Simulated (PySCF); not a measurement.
How long does PBE0 take for C2F8P2?

C2F8P2 (SMILES FP(F)P(C(F)(F)F)C(F)(F)F) has 12 atoms, and is taken here as neutral and with spin multiplicity 1. An NMR calculation at the PBE0/pcSseg-1 level (218 basis functions) took 29 s in PySCF, on 1 thread of an Arm Neoverse V2. Every run below took under five minutes.

Neighbour distances: P–P 2.28 Å, P–F 1.61 Å, C–P 1.90 Å, C–F 1.32 to 1.34 Å. NMR calculations, run with PySCF 2.14.0 (with in-house routines). Settings: density fitting. Each one ran with 1 thread of an Arm Neoverse V2.

Method  Basis                     Mean C shielding (ppm)  HOMO–LUMO gap (eV)  Wall time  Notes
B97-2   pcSseg-2 (446 functions)  46.2                    6.03                1.8 min
PBE0    pcSseg-1 (218 functions)  50.3                    6.36                29 s       also field gradients

No cost ratio is given, since the runs differ in settings.

Times are wall-clock times, each measured once on a shared host, where other jobs can slow it. The results hold for the settings shown, and need not be converged.
